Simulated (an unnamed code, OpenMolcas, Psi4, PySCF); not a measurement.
# How long does MP2 take for CHO2?

CHO2 (SMILES [O]C=O) has 4 atoms, and is taken here as neutral and with spin multiplicity 2. A run at the MP2/pcseg-2 level (104 basis functions) finished in Psi4, on 1 thread of an AMD EPYC 7B13 (Zen 3).

Neighbour distances: C–O 1.21 Å, C–H 1.17 Å. Single points, run with the unnamed code. Settings: STO-3G (16 functions); unrestricted. Hardware for each run: 1 thread of an Intel Xeon Platinum 8259CL (Cascade Lake).

| Method | Energy (hartree) | Correlation energy (hartree) | Wall time | Notes |
| --- | --- | --- | --- | --- |
| PBE | −186.29466 | – | 1.5 s |  |
| revPBE | −186.45881 | – | 1.5 s |  |
| r²SCAN | −186.42437 | – | 3.6 s |  |
| HF | −185.56890 | – | 0.34 s |  |
| B3LYP | −186.46141 | – | 1.8 s |  |
| r²SCAN0 | −186.38764 | – | 4.8 s |  |
| ωB97M-V | −186.46467 | – | 21 s |  |
| B2PLYP | −186.21153 | – | 2.3 s | 3 frozen orbitals |
| MP2 | −185.66277 | −0.09388 | 0.40 s | 3 frozen orbitals |
| RPA@PBE | −185.82606 | −0.33668 | 2.0 s | 3 frozen orbitals |
| CCSD(T) | −185.70999 | −0.14109 | 0.62 s | 3 frozen orbitals |
| CCSDT | −185.71066 | −0.14177 | 2.5 s | 3 frozen orbitals |
| CCSDT(Q) | −185.71095 | −0.14206 | 3.3 s | 3 frozen orbitals |
| full CI | −185.74015 | – | 32 s | 3 frozen orbitals |

No ratio to PBE is drawn for the higher levels, because of different settings or searches for a lower state. ⟨S²⟩ of the unrestricted determinant reaches 1.01, against 0.75 for a pure spin state. CCSDT(Q) lies 0.96 millihartree below CCSD(T).

The geometry is the same as above. Single points, run with PySCF 2.14.0. Settings: STO-3G (16 functions); unrestricted.

| Method | Energy (hartree) | Correlation energy (hartree) | Dipole (D) | Hardware | Notes |
| --- | --- | --- | --- | --- | --- |
| PBE | −186.29466 | – | 1.01 | 1 thread, Arm Neoverse V2 |  |
| r²SCAN | −186.42438 | – | 1.09 | 1 thread, Arm Neoverse V2 |  |
| HF | −185.51441 | – | 1.43 | 1 thread, Intel Xeon Platinum 8259CL (Cascade Lake) | also forces |
| PBE0 | −186.29731 | – | 1.15 | 1 thread, Arm Neoverse V2 |  |
| B2PLYP | −186.22544 | – | – | 1 thread, Arm Neoverse V2 | 3 frozen orbitals |
| MP2 | −185.71229 | −0.19788 | – | 1 thread, Arm Neoverse V2 | 3 frozen orbitals |
| CISD | −185.70760 | −0.19319 | – | 1 thread, Arm Neoverse V2 | 3 frozen orbitals |
| CCSD(T) | −185.73716 | −0.22275 | – | 1 thread, Arm Neoverse V2 | 3 frozen orbitals |
| CCSDT | −185.73933 | −0.22492 | – | 1 thread, Arm Neoverse V2 | 3 frozen orbitals |

CCSDT lies 2.17 millihartree below CCSD(T).

The geometry is the same as above. Single points, computed with Psi4 1.11. Settings: unrestricted.

| Method | Basis | Energy (hartree) | Correlation energy (hartree) | Dipole (D) | Hardware | Notes |
| --- | --- | --- | --- | --- | --- | --- |
| PBE | cc-pVTZ (104 functions) | −188.96719 | – | 1.41 | 1 thread, Intel Xeon 6975P-C (Granite Rapids) | also forces |
| TPSS | cc-pVTZ (104 functions) | −189.18726 | – | 1.42 | 1 thread, Intel Xeon 6975P-C (Granite Rapids) | also forces |
| LDA0 | cc-pVTZ (104 functions) | −187.83772 | – | 1.61 | 1 thread, Intel Xeon Platinum 8375C (Ice Lake) | density fitting |
| PBE0-DH | 2ZaPa-NR (60 functions) | −188.89697 | – | – | 1 thread, Intel Xeon Platinum 8488C (Sapphire Rapids) | 3 frozen orbitals; density fitting for correlation |
| MP2 | pcseg-2 (104 functions) | −188.76925 | −0.61477 | – | 1 thread, AMD EPYC 7B13 (Zen 3) | 3 frozen orbitals |

No ratio to PBE/cc-pVTZ is drawn for the higher levels, since the runs differ in hardware or settings.

Another geometry was used too. Neighbour distances: C–O 1.25 Å, C–H 1.14 Å. Single points, computed with OpenMolcas 26.06. Settings: STO-3G (16 functions); unrestricted. Each one ran with 1 thread of an Arm Neoverse V1.

| Method | Energy (hartree) | Dipole (D) |
| --- | --- | --- |
| PBE | −186.29190 | 6.67 |
| r²SCAN | −186.43332 | 1.42 |
| HF | −185.58512 | 1.74 |
| B3LYP | −186.47159 | 1.43 |

The MP2/pcseg-2 run was launched with `python cho2_ase.py`.

Each time is the wall time of a single run on a host shared with other jobs, which makes it rough. The times of the unnamed code are those of a development build of December 2026. Unless noted, its times include a search for a lower state from other starts. Results belong to these settings; their convergence is not shown here.
